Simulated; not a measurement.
# Timings for CH4ClO: PBE, CCSD(T) and more

CH4ClO has 7 atoms, and is taken here as neutral and with spin multiplicity 2. A run at the CCSD(T)/def2-TZVPP level (160 basis functions) needed 55 s, on 4 threads of an Arm Neoverse V2. Every run below took under a minute.

Neighbour distances: C–Cl 1.78 Å, O–H 0.98 Å, C–H 1.09 Å. No bond of normal length joins CH3Cl and HO, which come within 2.40 Å. Single points, run with an electronic-structure code. Settings: unrestricted. Hardware for each run: 4 threads of an Arm Neoverse V2.

| Method | Basis | Energy (hartree) | Correlation energy (hartree) | Wall time | Notes |
| --- | --- | --- | --- | --- | --- |
| BLYP-D4 | def2-TZVPP (160 functions) | −575.87824 | – | 7.5 s |  |
| PBE-D4 | def2-TZVPP (160 functions) | −575.58365 | – | 7.0 s |  |
| B97M-V | def2-TZVPP (160 functions) | −575.76668 | – | 15 s |  |
| r²SCAN-D4 | def2-TZVPP (160 functions) | −575.81761 | – | 14 s |  |
| HF | STO-3G (23 functions) | −568.08749 | – | 0.15 s |  |
| B3LYP-D4 | def2-TZVPP (160 functions) | −575.93813 | – | 7.0 s |  |
| PBE0-D4 | def2-TZVPP (160 functions) | −575.63153 | – | 5.5 s |  |
| ωB97M-V | def2-TZVPP (160 functions) | −575.83430 | – | 17 s |  |
| B2PLYP | def2-TZVPP (160 functions) | −575.69246 | – | 9.0 s | 7 frozen orbitals |
| MP2 | def2-QZVPP (304 functions) | −575.21034 | −0.62493 | 35 s | 7 frozen orbitals |
| RPA@PBE | def2-TZVPP (160 functions) | −575.50920 | −0.97347 | 10 s | 7 frozen orbitals |
| CCSD(T) | def2-TZVPP (160 functions) | −575.20756 | −0.64048 | 55 s | 7 frozen orbitals |

No ratio to PBE-D4/def2-TZVPP is drawn for the higher levels, because of different settings or searches for a lower state.

The CCSD(T)/def2-TZVPP run was launched with `dft run in.yaml --threads 4 --pin off --events-out ev --progress --plain --max-ram 9574MiB`.

Times are wall-clock times, each measured once on a host shared with other jobs, which makes it rough. The times of the program are those of a development build of December 2026. Unless noted, its times include a search for a lower state from other starts. Results belong to these settings; their convergence is not shown here.
